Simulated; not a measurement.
# What PBE and HSE06 cost for CuGa35N36H

The system is a supercell of composition CuGa35N36H with a charge of −1 per cell. A run at the HSE06 level (73 atoms, 1×1×1 shifted k mesh) took 21 s, on one NVIDIA H100 GPU and 4 threads of an AMD EPYC 7R13 (Zen 3), building on an earlier run. Every run below took under a minute.

Cell: 73 atoms, edges of 9.656, 9.656 and 10.487 Å, angles of 90°, 90° and 120°, 11.60 Å³ per atom. Single points with forces, run with an electronic-structure code. Settings: no spin polarisation. Each run used one NVIDIA H100 GPU and 4 threads of an AMD EPYC 7R13 (Zen 3).
- PBE (plane waves to 420 eV with PAW (an earlier set); 2×2×2 shifted mesh; started from an earlier run; also populations and analysis of states): 11 s; gap 1.01 eV, largest force 0.169 eV/Å
- r²SCAN (plane waves to 500 eV with PAW (an earlier set); 2×2×2 shifted mesh): 12 s; gap 1.19 eV, largest force 0.480 eV/Å
- HSE06 (plane waves to 420 eV with PAW (an earlier set); 1×1×1 shifted mesh; started from an earlier run; also populations and analysis of states): 21 s; gap 3.01 eV, largest force 0.458 eV/Å

No ratio to PBE is drawn for r²SCAN or HSE06, since the runs differ in settings.

Each time is the wall time of a single run on a shared host, where other jobs can slow it. Other jobs may have used the GPU too. The program was a development build of December 2026, and later builds may differ in speed. Gaps lie between the cell's highest filled and lowest empty level on the k mesh. The 1×1×1 mesh is coarse, and a denser one would cost more. Results belong to these settings; their convergence is not shown here.
